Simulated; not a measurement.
# How long does r²SCAN take for C6H5NOS?

C6H5NOS (SMILES CC1=COC(=S)C1C#N) has 14 atoms, and is taken here as neutral and with spin multiplicity 1. A run at the r²SCAN-D4/def2-SVP level (155 basis functions) finished in 1.9 s, on 4 threads of an Arm Neoverse V2. Every run below took under ten seconds.

Neighbour distances include: C–S 1.61 Å, C–O 1.34 to 1.37 Å, C–N 1.14 Å, C–C 1.33 to 1.52 Å. Single points, computed with an electronic-structure code. Hardware for each run: 4 threads of an Arm Neoverse V2.

| Method | Basis | Energy (hartree) | Wall time | Notes |
| --- | --- | --- | --- | --- |
| r²SCAN-D4 | def2-SVP (155 functions) | −759.13856 | 1.9 s | no search from other starts |
| HF | STO-3G (54 functions) | −748.03925 | 0.24 s |  |

No ratio is drawn from the two times, since the runs differ in settings.

The r²SCAN-D4/def2-SVP run was launched with `dft run input.yaml --threads 4 --pin off --max-ram 7830MiB --events-out events.jsonl --progress --plain --runs-dir runs`.

Times are wall-clock times, each measured once on a host shared with other jobs, which makes it rough. The times of the program are those of a development build of December 2026. Unless noted, its times include a search for a lower state from other starts. The results hold for the settings shown, and need not be converged.
